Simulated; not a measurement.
# How long does HSE06 take for LuLaN2?

The system is a crystal of composition LuLaN2. A run at the HSE06 level (8 atoms, 6×6×2 k mesh) took 34 min, on 1 thread of an Intel Xeon at 2.7 GHz.

Cell: 8 atoms, space group P6_3/mmc, edges of 3.486, 3.486 and 11.845 Å, angles of 90°, 90° and 120°, 15.58 Å³ per atom. Single points with forces and stress, run with an electronic-structure code. Settings: no spin polarisation. Hardware for each run: 1 thread of an Intel Xeon at 2.7 GHz.

| Method | Basis | k mesh | Gap (eV) | Pressure (GPa) | Largest force (eV/Å) | Wall time | Notes |
| --- | --- | --- | --- | --- | --- | --- | --- |
| PBE | PAW, 420 eV | 6×6×1 | 0.34 | 0.1 | 0.039 | 5.3 s |  |
| r²SCAN | PAW, 500 eV | 12×12×4 | 0.64 | −1.6 | 0.081 | 62 s |  |
| HSE06 | PAW, 420 eV | 6×6×2 | 1.09 | −1.5 | 0.192 | 34 min | also bands on a path, DOS and populations |

No ratio to PBE is drawn for r²SCAN or HSE06, since the runs differ in settings.

The HSE06 run was launched with `dft run input.yaml --threads 1 --pin off --max-ram 2560MiB --backend cpu --events-out ev --progress --plain --runs-dir out`.

Each time is the wall time of a single run on a host shared with other jobs, which makes it rough. The times of the program are those of a development build of December 2026. Gaps are read on the k mesh, which can miss the band edges. Results belong to these settings; their convergence is not shown here.
